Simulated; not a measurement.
# What HF and r²SCAN cost for CH3ClF2Si2

CH3ClF2Si2 (SMILES C[Si](Cl)=[Si](F)F) has 9 atoms, and is taken here as neutral and with spin multiplicity 1. A run at the r²SCAN-D4/def2-SVP level (111 basis functions) needed 2.6 s, on 2 threads of an Intel Xeon Platinum 8488C (Sapphire Rapids). Every run below took under ten seconds.

Neighbour distances include: Si–Cl 2.05 Å, Si–Si 2.24 Å, Si–F 1.61 to 1.62 Å, Si–C 1.91 Å. Single points, computed with an electronic-structure code. Hardware for each run: 2 threads of an Intel Xeon Platinum 8488C (Sapphire Rapids).
- r²SCAN-D4 (def2-SVP, 111 functions; no search from other starts): 2.6 s; energy −1278.19056 hartree, HOMO–LUMO gap 2.07 eV
- HF (STO-3G, 45 functions): 0.49 s; energy −1261.06219 hartree

No ratio is drawn from the two times, since the runs differ in settings.

The r²SCAN-D4/def2-SVP run was launched with `dft run input.yaml --threads 2 --pin off --max-ram 4350MiB --events-out events.jsonl --progress --plain --runs-dir runs`.

Times are wall-clock times, each measured once on a shared host, where other jobs can slow it. The times of the program are those of a development build of December 2026. Unless noted, its times include a search for a lower state from other starts. Results belong to these settings; their convergence is not shown here.
